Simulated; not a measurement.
# Timings for In2H2Cl2F2: HF and r²SCAN

In2H2Cl2F2 has 8 atoms, and is taken here as neutral and with spin multiplicity 1. A run at the r²SCAN-D4/def2-SVP level (126 basis functions) needed 3.9 s, on 2 threads of an Arm Neoverse V1. Every run below took under ten seconds.

Neighbour distances: In–Cl 2.30 to 2.80 Å, In–F 2.12 Å, In–H 1.66 Å, Cl–H 1.29 Å. No bond of normal length joins InHCl and InHClF2, which come within 2.23 Å. Single points, computed with an electronic-structure code. Each run used 2 threads of an Arm Neoverse V1.
- r²SCAN-D4 (def2-SVP, 126 functions; no search from other starts; core potential): 3.9 s; energy −1501.29772 hartree, HOMO–LUMO gap 5.36 eV
- HF (STO-3G, 84 functions): 1.8 s; energy −12472.26506 hartree

No ratio is drawn from the two times, since the runs differ in settings.

The r²SCAN-D4/def2-SVP run was launched with `dft run input.yaml --threads 2 --pin off --max-ram 6090MiB --events-out events.jsonl --progress --plain --runs-dir runs`.

Times are wall-clock times, each measured once on a host shared with other jobs, which makes it rough. The program was a development build of December 2026, and later builds may differ in speed. Unless noted, its times include a search for a lower state from other starts. The results hold for the settings shown, and need not be converged.
